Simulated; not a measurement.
The cost of calculations on CH4BClOSi

CH4BClOSi (SMILES O[SiH]1CB1Cl) has 9 atoms, and is taken here as neutral and with spin multiplicity 1. A run at the CCSD(T)/def2-TZVPP level (233 basis functions) took 36 s, on 4 threads of an Intel Xeon Platinum 8581C (Emerald Rapids).

Neighbour distances include: Si–O 1.64 Å, B–Cl 1.74 Å, Si–C 2.01 Å, B–Si 1.90 Å. Single points, computed with an electronic-structure code. Hardware for each run: 4 threads of an Intel Xeon Platinum 8581C (Emerald Rapids).

Method     Basis                       Energy (hartree)  Correlation energy (hartree)  HOMO–LUMO gap (eV)  Dipole (D)  Wall time  Notes
PBE-D4     def2-TZVPP (233 functions)  −889.88836        –                             3.53                3.08        1.3 s      also forces
r²SCAN-D4  def2-TZVPP (233 functions)  −890.26045        –                             3.97                3.18        2.1 s      also forces
PBE0-D4    def2-TZVPP (233 functions)  −889.96089        –                             5.56                –           1.6 s
ωB97M-V    def2-TZVPP (233 functions)  −890.29474        –                             9.65                3.25        4.9 s      also forces
ωB97X-V    def2-TZVPP (233 functions)  −890.23105        –                             9.99                –           3.5 s
B2PLYP     def2-TZVPP (233 functions)  −890.02880        –                             –                   –           2.7 s      13 frozen orbitals
MP2        def2-QZVPP (431 functions)  −889.18405        −0.87773                      –                   –           10 s       13 frozen orbitals
CCSD(T)    def2-TZVPP (233 functions)  −889.16934        −0.89112                      –                   –           36 s       13 frozen orbitals

With matching settings and hardware, r²SCAN-D4/def2-TZVPP took about 1.6 times as long as PBE-D4/def2-TZVPP, and ωB97M-V/def2-TZVPP about 3.7 times. No ratio to PBE-D4/def2-TZVPP is drawn for the other higher levels, since the runs differ in settings.

The CCSD(T)/def2-TZVPP run was launched with:
    dft run in.yaml --threads 4 --pin off --events-out ev --progress --plain --max-ram 10444MiB

Times are wall-clock times, each measured once on a host shared with other jobs, which makes it rough. The program was a development build of December 2026, and later builds may differ in speed. Unless noted, its times include a search for a lower state from other starts. Results belong to these settings; their convergence is not shown here.
